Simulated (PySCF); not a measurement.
# C6H11Cl: results and run times by method

C6H11Cl (SMILES ClCCCC1CC1) has 18 atoms, and is taken here as neutral and with spin multiplicity 1. An NMR calculation at the ωB97X-D/pcSseg-1 level (181 basis functions) needed 29 s in PySCF, on 1 thread of an Intel Xeon Platinum 8488C (Sapphire Rapids). Every run below took under a minute.

Neighbour distances: C–Cl 1.79 Å, C–C 1.50 to 1.53 Å, C–H 1.08 to 1.09 Å. NMR calculation, run with PySCF 2.14.0 (with in-house routines). Settings: pcSseg-1 (181 functions); density fitting; continuum solvent, chloroform. ωB97X-D took 29 s on 1 thread of an Intel Xeon Platinum 8488C (Sapphire Rapids). Result: mean C shielding 162.0 ppm, mean H shielding 30.48 ppm, HOMO–LUMO gap 12.66 eV.

Another geometry was used too. Neighbour distances: C–Cl 1.78 Å, C–C 1.50 to 1.53 Å, C–H 1.08 to 1.10 Å. NMR calculation, run with PySCF 2.14.0 (with in-house routines). Settings: pcSseg-1 (181 functions); density fitting; continuum solvent, methanol. PBE took 30 s on 1 thread of an Intel Xeon Platinum 8488C (Sapphire Rapids). Result: mean C shielding 157.3 ppm, mean H shielding 29.95 ppm, HOMO–LUMO gap 6.67 eV.

Times are wall-clock times, each measured once on a shared host, where other jobs can slow it. Results belong to these settings; their convergence is not shown here.
